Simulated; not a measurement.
# What PBE and PBE0 cost for MnN2H4

MnN2H4 has 7 atoms, and is taken here with a charge of +1 and with spin multiplicity 7, which need not be its ground state. A run at the PBE0-D4/def2-TZVP level (131 basis functions) finished in 5.5 s, on 4 threads of an AMD EPYC 7571.

Neighbour distances: Mn–N 1.88 Å, N–H 1.01 Å. Single points, run with an electronic-structure code. Settings: def2-TZVP (131 functions); unrestricted; no search from other starts. Hardware for each run: 4 threads of an AMD EPYC 7571.

| Method | Energy (hartree) | Wall time | Notes |
| --- | --- | --- | --- |
| PBE-D4 | −1262.32159 | 3.2 s | started from an earlier run |
| r²SCAN-D4 | −1262.61447 | 7.0 s | started from an earlier run |
| PBE0-D4 | −1262.34402 | 5.5 s |  |

No ratio to PBE-D4 is drawn for r²SCAN-D4 or PBE0-D4, because of different settings or a start from an earlier run.

The PBE0-D4 run was launched with `dft run in.yaml --threads 4 --pin off --events-out ev --progress --plain --max-ram 3916MiB`.

Times are wall-clock times, each measured once on a host shared with other jobs, which makes it rough. The program was a development build of December 2026, and later builds may differ in speed. The results hold for the settings shown, and need not be converged.
